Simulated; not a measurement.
# C2H6CaSn at 2 levels of theory: results, times and hardware

C2H6CaSn has 10 atoms, and is taken here as neutral and with spin multiplicity 1. A run at the r²SCAN-D4/def2-SVP level (108 basis functions) needed 2.6 s, on 2 threads of an Arm Neoverse V1.

Neighbour distances include: Ca–Sn 2.89 Å, C–C 1.20 Å, Sn–H 1.95 to 2.10 Å, Ca–H 1.72 to 2.21 Å. No bond of normal length joins C2H2 and CaSnH4, which come within 3.15 Å. Single points, computed with an electronic-structure code. Each one ran with 2 threads of an Arm Neoverse V1.
- r²SCAN-D4 (def2-SVP, 108 functions; no search from other starts; core potential): 2.6 s; energy −971.41141 hartree
- HF (STO-3G, 56 functions): 0.52 s; energy −6711.27453 hartree

No cost ratio is given, since the runs differ in settings.

The r²SCAN-D4/def2-SVP run was launched with `dft run input.yaml --threads 2 --pin off --max-ram 4350MiB --events-out events.jsonl --progress --plain --runs-dir runs`.

Times are wall-clock times, each measured once on a host shared with other jobs, which makes it rough. The program was a development build of December 2026, and later builds may differ in speed. Unless noted, its times include a search for a lower state from other starts. The results hold for the settings shown, and need not be converged.
